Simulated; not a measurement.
# How long does r²SCAN take for CH3Al2Si?

CH3Al2Si has 7 atoms, and is taken here as neutral and with spin multiplicity 2. A run at the r²SCAN-D4/def2-SVP level (83 basis functions) needed 3.3 s, on 1 thread of an Intel Xeon 6975P-C (Granite Rapids). Every run below took under ten seconds.

Neighbour distances include: Al–Si 2.44 Å, Al–Al 2.51 Å, Si–C 1.90 Å, Al–C 2.01 to 2.22 Å. Single points, computed with an electronic-structure code. Settings: unrestricted. Each run used 1 thread of an Intel Xeon 6975P-C (Granite Rapids).
- r²SCAN-D4 (def2-SVP, 83 functions; no search from other starts): 3.3 s; energy −813.77088 hartree
- HF (STO-3G, 35 functions): 0.72 s; energy −802.51922 hartree

No cost ratio is given, since the runs differ in settings. ⟨S²⟩ of the unrestricted determinant reaches 1.01, against 0.75 for a pure spin state.

The r²SCAN-D4/def2-SVP run was launched with `dft run input.yaml --threads 1 --pin off --max-ram 2610MiB --events-out events.jsonl --progress --plain --runs-dir runs`.

Each time is the wall time of a single run on a shared host, where other jobs can slow it. The program was a development build of December 2026, and later builds may differ in speed. Unless noted, its times include a search for a lower state from other starts. The results hold for the settings shown, and need not be converged.
